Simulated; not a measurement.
# CH8BNSi: results and run times by method

CH8BNSi has 12 atoms, and is taken here with a charge of +1 and with spin multiplicity 2. A run at the B3LYP-D4/pcseg-2 level (236 basis functions) needed 5.0 s, on 2 threads of an Intel Xeon 6975P-C (Granite Rapids).

Neighbour distances include: Si–N 1.71 Å, C–N 1.44 Å, B–C 1.54 Å, Si–H 1.49 Å. Single points, run with an electronic-structure code. Each run used 2 threads of an Intel Xeon 6975P-C (Granite Rapids).

| Method | Basis | Energy (hartree) | Wall time | Notes |
| --- | --- | --- | --- | --- |
| RPBE-D3(BJ) | def2-SVP (100 functions) | −412.09473 | 2.9 s | restricted open-shell; no search from other starts; scalar-relativistic |
| B3LYP-D4 | pcseg-2 (236 functions) | −411.77441 | 5.0 s | unrestricted; also forces |
| ωB97 | def2-mTZVP (103 functions) | −412.24935 | 5.0 s | unrestricted; scalar-relativistic; also forces |

No ratio to RPBE-D3(BJ)/def2-SVP is drawn for B3LYP-D4/pcseg-2 or ωB97/def2-mTZVP, since the runs differ in settings.

The B3LYP-D4/pcseg-2 run was launched with `dft run in.yaml --threads 2 --pin off --events-out ev --progress --plain --max-ram 4352MiB`.

Each time is the wall time of a single run on a host shared with other jobs, which makes it rough. The program was a development build of December 2026, and later builds may differ in speed. Unless noted, its times include a search for a lower state from other starts. Results belong to these settings; their convergence is not shown here.
